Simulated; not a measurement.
# Timings for ZrBr3F: LDA, CCSD(T) and more

ZrBr3F (SMILES [F][Zr]([Br])([Br])[Br]) has 5 atoms, and is taken here as neutral and with spin multiplicity 1. A run at the CCSD(T)/def2-SVP level (141 basis functions) needed 22 s, on 4 threads of an Intel Xeon 6975P-C (Granite Rapids). Every run below took under a minute.

Neighbour distances: Zr–Br 2.48 Å, Zr–F 1.87 Å. Single points, run with an electronic-structure code. Settings: core potential. Each run used 4 threads of an Intel Xeon 6975P-C (Granite Rapids).

| Method | Basis | Energy (hartree) | Correlation energy (hartree) | HOMO–LUMO gap (eV) | Dipole (D) | Wall time | Notes |
| --- | --- | --- | --- | --- | --- | --- | --- |
| LDA | def2-TZVPP (231 functions) | −7858.33833 | – | 4.24 | – | 1.1 s |  |
| BLYP-D4 | def2-TZVPP (231 functions) | −7869.80169 | – | 4.25 | – | 2.2 s |  |
| B97M-V | def2-TZVPP (231 functions) | −7868.33421 | – | 4.86 | – | 7.0 s |  |
| r²SCAN-D4 | def2-TZVPP (231 functions) | −7869.69200 | – | 4.74 | 0.07 | 4.1 s | also forces |
| HSE06-D4 | def2-TZVPP (231 functions) | −7868.75728 | – | 5.49 | – | 3.8 s |  |
| PBE0-D4 | def2-TZVPP (231 functions) | −7868.74871 | – | 6.26 | – | 3.2 s |  |
| ωB97X-V | def2-TZVPP (231 functions) | −7868.96662 | – | 10.57 | – | 8.0 s |  |
| PBE-QIDH | def2-TZVPP (231 functions) | −7867.74959 | – | – | – | 7.5 s | 28 frozen orbitals |
| MP2 | def2-TZVPP (231 functions) | −7865.02367 | −1.41669 | – | – | 4.0 s | 28 frozen orbitals |
| RPA@PBE | def2-TZVPP (231 functions) | −7865.59388 | −2.08098 | – | – | 4.1 s | 28 frozen orbitals |
| CCSD(T) | def2-SVP (141 functions) | −7863.66537 | −1.14681 | – | – | 22 s | 28 frozen orbitals |

At the same numerical settings on the same kind of machine, PBE-QIDH/def2-TZVPP took about 6.8 times as long as LDA/def2-TZVPP, MP2/def2-TZVPP about 3.6 times and RPA@PBE/def2-TZVPP about 3.7 times. No ratio to LDA/def2-TZVPP is drawn for r²SCAN-D4/def2-TZVPP or CCSD(T)/def2-SVP, since the runs differ in settings.

The CCSD(T)/def2-SVP run was launched with `dft run in.yaml --threads 4 --pin off --events-out ev --progress --plain --max-ram 11315MiB`.

Each time is the wall time of a single run on a shared host, where other jobs can slow it. The times of the program are those of a development build of December 2026. Unless noted, its times include a search for a lower state from other starts. Results belong to these settings; their convergence is not shown here.
